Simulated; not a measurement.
# The cost of calculations on NaLi4

NaLi4 has 5 atoms, and is taken here with a charge of −1 and with spin multiplicity 1. A run at the CCSD(T)/def2-TZVPD level (103 basis functions) finished in 14 s, on 4 threads of an Arm Neoverse V1, building on an earlier run. Every run below took under a minute.

Neighbour distances: Na–Li 3.24 to 3.32 Å, Li–Li 2.78 to 3.09 Å. Single points, computed with an electronic-structure code. Settings: def2-TZVPD (103 functions). Each run used 4 threads of an Arm Neoverse V1.

| Method | Energy (hartree) | Correlation energy (hartree) | HOMO–LUMO gap (eV) | Wall time | Notes |
| --- | --- | --- | --- | --- | --- |
| PBE | −192.15819 | – | – | 0.85 s | no search from other starts; started from an earlier run |
| r²SCAN | −192.30154 | – | – | 2.1 s | no search from other starts; started from an earlier run |
| PBE0 | −192.18524 | – | 0.73 | 2.1 s |  |
| CCSD(T) | −192.02870 | −0.41941 | – | 14 s | 1 frozen orbital; no search from other starts; started from an earlier run |

No ratio to PBE is drawn for r²SCAN, PBE0 or CCSD(T), because of different settings or a start from an earlier run. The highest filled level lies above zero in at least one run, where the extra charge is then held only by the finite basis.

The CCSD(T) run was launched with `dft run in.yaml --threads 4 --pin off --events-out ev --progress --plain --max-ram 3916MiB`.

Each time is the wall time of a single run on a host shared with other jobs, which makes it rough. The program was a development build of December 2026, and later builds may differ in speed. Unless noted, its times include a search for a lower state from other starts. The results hold for the settings shown, and need not be converged.
